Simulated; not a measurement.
# How long does RPA@PBE take for NiH2S2?

NiH2S2 has 5 atoms, and is taken here as neutral and with spin multiplicity 1. A run at the RPA@PBE/def2-TZVP level (131 basis functions) took 4.5 s, on 4 threads of an Arm Neoverse V2, building on an earlier run. Every run below took under a minute.

Neighbour distances: Ni–S 2.05 Å, S–H 1.35 Å. Single points, run with an electronic-structure code. Settings: def2-TZVP (131 functions); no search from other starts; started from an earlier run. Each run used 4 threads of an Arm Neoverse V2.

| Method | Energy (hartree) | Correlation energy (hartree) | HOMO–LUMO gap (eV) | Wall time | Notes |
| --- | --- | --- | --- | --- | --- |
| BLYP-D4 | −2306.09696 | – | 0.70 | 0.85 s |  |
| PBE-D4 | −2305.42543 | – | 0.64 | 0.85 s |  |
| r²SCAN-D4 | −2305.91934 | – | 0.94 | 2.0 s |  |
| HF | −2303.04231 | – | 10.62 | 1.5 s |  |
| PBE0-D4 | −2305.45174 | – | 3.40 | 1.2 s |  |
| ωB97M-V | −2305.82887 | – | 7.87 | 10 s |  |
| ωB97X-V | −2305.68014 | – | 7.87 | 4.6 s |  |
| PBE-QIDH | −2305.07520 | – | – | 2.3 s | 15 frozen orbitals |
| RPA@PBE | −2304.43219 | −1.53533 | – | 4.5 s | 15 frozen orbitals |

No ratio to PBE-D4 is drawn for the higher levels, because of a start from an earlier run.

The RPA@PBE run was launched with `dft run in.yaml --threads 4 --pin off --events-out ev --progress --plain --max-ram 3916MiB`.

Each time is the wall time of a single run on a shared host, where other jobs can slow it. The program was a development build of December 2026, and later builds may differ in speed. The results hold for the settings shown, and need not be converged.
